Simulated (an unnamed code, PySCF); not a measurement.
# How long does CCSD(T) take for C2H10Ge2S?

C2H10Ge2S (SMILES C[CH2][GeH2][S][GeH3]) has 15 atoms, and is taken here as neutral and with spin multiplicity 1. A run at the CCSD(T)/def2-SVP level (160 basis functions) needed 38 s in the unnamed code, on 4 threads of an Arm Neoverse V2.

Neighbour distances include: Ge–S 2.23 to 2.25 Å, Ge–C 1.96 Å, C–C 1.53 Å, Ge–H 1.53 to 1.54 Å. Single points, computed with the unnamed code. Each one ran with 4 threads of an Arm Neoverse V2.

| Method | Basis | Energy (hartree) | Correlation energy (hartree) | Wall time | Notes |
| --- | --- | --- | --- | --- | --- |
| MP2 | def2-TZVPP (340 functions) | −4630.96888 | −1.05919 | 8.7 s | 25 frozen orbitals |
| CCSD(T) | def2-SVP (160 functions) | −4630.13208 | −0.97616 | 38 s | 25 frozen orbitals |

No cost ratio is given, since the runs differ in settings.

Another geometry was used too. Neighbour distances include: Ge–S 2.23 to 2.24 Å, Ge–C 1.96 Å, C–C 1.52 Å, Ge–H 1.54 Å. TDDFT calculation with polarisability, computed with PySCF 2.14.0 (with in-house routines). Settings: def2-SVPD (223 functions); density fitting; continuum solvent, acetone; CAM-B3LYP (6 singlets). Result: lowest singlet excitation 5.72 eV, HOMO–LUMO gap 8.98 eV.

Another geometry was used too. Neighbour distances include: Ge–S 2.20 to 2.23 Å, Ge–C 1.99 Å, C–C 1.52 Å, Ge–H 1.50 to 1.52 Å. Single point, computed with the unnamed code. Settings: def2-SVP (160 functions); no search from other starts. r²SCAN-D4 took 2.0 s on 4 threads of an Arm Neoverse V2. Result: energy −4633.67300 hartree.

The CCSD(T)/def2-SVP run was launched with `dft run input.yaml --threads 4 --pin off --max-ram 7830MiB --events-out events.jsonl --progress --plain --runs-dir runs`.

Each time is the wall time of a single run on a shared host, where other jobs can slow it. The unnamed code was a development build of December 2026, and later builds may differ in speed. Unless noted, its times include a search for a lower state from other starts. Results belong to these settings; their convergence is not shown here.
